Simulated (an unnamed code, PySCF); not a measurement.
# The cost of calculations on C5H8O

C5H8O (SMILES C1=COCCC1) has 14 atoms, and is taken here as neutral and with spin multiplicity 1. A run at the CCSD(T)/def2-TZVPP level (298 basis functions) took 14 min in the unnamed code, on 4 threads of an Arm Neoverse V2.

Neighbour distances: C–O 1.35 to 1.42 Å, C–C 1.33 to 1.52 Å, C–H 1.08 to 1.10 Å. Single points, run with the unnamed code. Each one ran with 4 threads of an Arm Neoverse V2.

| Method | Basis | Energy (hartree) | Correlation energy (hartree) | HOMO–LUMO gap (eV) | Dipole (D) | Wall time | Notes |
| --- | --- | --- | --- | --- | --- | --- | --- |
| LDA | def2-TZVPP (298 functions) | −268.29030 | – | 4.92 | – | 1.4 s |  |
| revPBE-D4 | def2-TZVPP (298 functions) | −270.60299 | – | 5.01 | – | 2.4 s |  |
| B97M-V | def2-TZVPP (298 functions) | −270.63345 | – | 5.50 | – | 10 s |  |
| r²SCAN-D4 | def2-TZVPP (298 functions) | −270.49463 | – | 5.48 | 1.31 | 5.5 s | also forces |
| BHLYP-D4 | def2-TZVPP (298 functions) | −270.49955 | – | 9.05 | – | 3.3 s |  |
| HSE06-D4 | def2-TZVPP (298 functions) | −270.32477 | – | 6.36 | – | 3.4 s |  |
| PBE0-D4 | def2-TZVPP (298 functions) | −270.34065 | – | 7.14 | – | 3.1 s |  |
| PBE-QIDH | def2-TZVPP (298 functions) | −270.29137 | – | – | – | 7.0 s | 6 frozen orbitals |
| MP2 | aug-pcseg-2 (460 functions) | −269.98543 | −1.06047 | – | – | 47 s | 6 frozen orbitals; also forces |
| RPA@PBE | def2-TZVPP (298 functions) | −270.59474 | −1.71853 | – | – | 6.5 s | 6 frozen orbitals |
| CCSD(T) | def2-TZVPP (298 functions) | −270.08809 | −1.14996 | – | – | 14 min | 6 frozen orbitals |

On like hardware and at like settings, PBE-QIDH/def2-TZVPP took about 4.8 times as long as LDA/def2-TZVPP, RPA@PBE/def2-TZVPP about 4.5 times and CCSD(T)/def2-TZVPP about 580 times. No ratio to LDA/def2-TZVPP is drawn for r²SCAN-D4/def2-TZVPP or MP2/aug-pcseg-2, since the runs differ in settings.

Another geometry was used too. Neighbour distances: C–O 1.36 to 1.41 Å, C–C 1.33 to 1.53 Å, C–H 1.08 to 1.10 Å. Single points, computed with PySCF 2.14.0. Settings: 6-31G* (100 functions). Each one ran with 1 thread of an Intel Xeon at 2.7 GHz.

| Method | Energy (hartree) | HOMO–LUMO gap (eV) | Dipole (D) | Notes |
| --- | --- | --- | --- | --- |
| B3LYP | −270.53858 | 7.01 | 1.20 |  |
| B2PLYP | −270.22773 | – | – | 6 frozen orbitals |

On like hardware and at like settings, B2PLYP took about as long as B3LYP.

The CCSD(T)/def2-TZVPP run was launched with `dft run in.yaml --threads 4 --pin off --events-out ev --progress --plain --max-ram 10444MiB`.

Times are wall-clock times, each measured once on a shared host, where other jobs can slow it. The times of the unnamed code are those of a development build of December 2026. Unless noted, its times include a search for a lower state from other starts. Results belong to these settings; their convergence is not shown here.
